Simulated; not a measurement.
# What HF and r²SCAN cost for CH3FInSi

CH3FInSi has 7 atoms, and is taken here with a charge of +1 and with spin multiplicity 1. A run at the r²SCAN-D4/def2-SVP level (87 basis functions) took 1.4 s, on 1 thread of an Intel Xeon 6975P-C (Granite Rapids). Every run below took under ten seconds.

Neighbour distances include: In–Si 3.14 Å, Si–C 1.95 Å, C–F 1.42 Å, Si–H 1.49 Å. Single points, computed with an electronic-structure code. Hardware for each run: 1 thread of an Intel Xeon 6975P-C (Granite Rapids).
- r²SCAN-D4 (def2-SVP, 87 functions; no search from other starts; core potential): 1.4 s; energy −618.86784 hartree, HOMO–LUMO gap 2.24 eV
- HF (STO-3G, 49 functions): 0.56 s; energy −6105.48124 hartree

No ratio is drawn from the two times, since the runs differ in settings.

The r²SCAN-D4/def2-SVP run was launched with `dft run input.yaml --threads 1 --pin off --max-ram 2610MiB --events-out events.jsonl --progress --plain --runs-dir runs`.

Times are wall-clock times, each measured once on a shared host, where other jobs can slow it. The program was a development build of December 2026, and later builds may differ in speed. Unless noted, its times include a search for a lower state from other starts. The results hold for the settings shown, and need not be converged.
